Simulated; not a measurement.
# What PBEsol and r²SCAN cost for Na3AgO2

The system is a crystal of composition Na3AgO2. A relaxation of cell and atoms at the r²SCAN+rVV10 level (6 atoms, 8×8×8 k mesh) took 77 s, on 2 threads of an Intel Xeon 6975P-C (Granite Rapids). Every run below took under five minutes.

Starting cell: 6 atoms, space group Immm, edges of 6.479 Å, angles of 151°, 135.5° and 54°, 15.32 Å³ per atom. Relaxation of cell and atoms, computed with an electronic-structure code. Further output: fields on a grid. Settings: plane waves to 500 eV with PAW; an 8×8×8 k mesh; no spin polarisation. r²SCAN+rVV10 took 77 s on 2 threads of an Intel Xeon 6975P-C (Granite Rapids). Result: relaxed volume 14.81 Å³/atom, no gap.

Starting cell: 6 atoms, space group Immm, edges of 6.099 Å, angles of 147.1°, 135.2° and 56.6°, 14.34 Å³ per atom. Relaxation of cell and atoms, run with an electronic-structure code. Further output: fields on a grid. Settings: plane waves to 420 eV with PAW; an 8×8×8 k mesh; no spin polarisation. PBEsol took 57 s on 2 threads of an Intel Xeon 6975P-C (Granite Rapids). Result: relaxed volume 15.32 Å³/atom, no gap.

The r²SCAN+rVV10 run was launched with `dft run input.yaml --threads 2 --pin off --max-ram 2211MiB --backend cpu --events-out ev --progress --plain --runs-dir out`.

Times are wall-clock times, each measured once on a host shared with other jobs, which makes it rough. The times of the program are those of a development build of December 2026. Results belong to these settings; their convergence is not shown here.
